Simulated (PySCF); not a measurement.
How long does PBE0 take for C3H7ClO?

C3H7ClO (SMILES CC(Cl)CO) has 12 atoms, and is taken here as neutral and with spin multiplicity 1. An NMR calculation at the PBE0/pcSseg-2 level (285 basis functions) took 34 s in PySCF, on 1 thread of an Arm Neoverse V1. Every run below took under a minute.

Neighbour distances include: C–Cl 1.81 Å, C–O 1.40 Å, C–C 1.51 Å, O–H 0.96 Å. NMR calculations, computed with PySCF 2.14.0 (with in-house routines). Settings: pcSseg-2 (285 functions); density fitting. Hardware for each run: 1 thread of an Arm Neoverse V1.

Method   Mean C shielding (ppm)  Mean H shielding (ppm)  HOMO–LUMO gap (eV)  Wall time  Notes
KT3      126.7                   29.17                   6.07                49 s
B97-2    129.5                   29.22                   8.29                33 s
PBE0     130.0                   29.11                   8.58                34 s       also field gradients
ωB97X-D  130.4                   29.24                   12.24               46 s

With matching settings and hardware, ωB97X-D took about as long as KT3. No ratio to KT3 is drawn for PBE0, since the runs differ in settings.

Each time is the wall time of a single run on a shared host, where other jobs can slow it. Results belong to these settings; their convergence is not shown here.
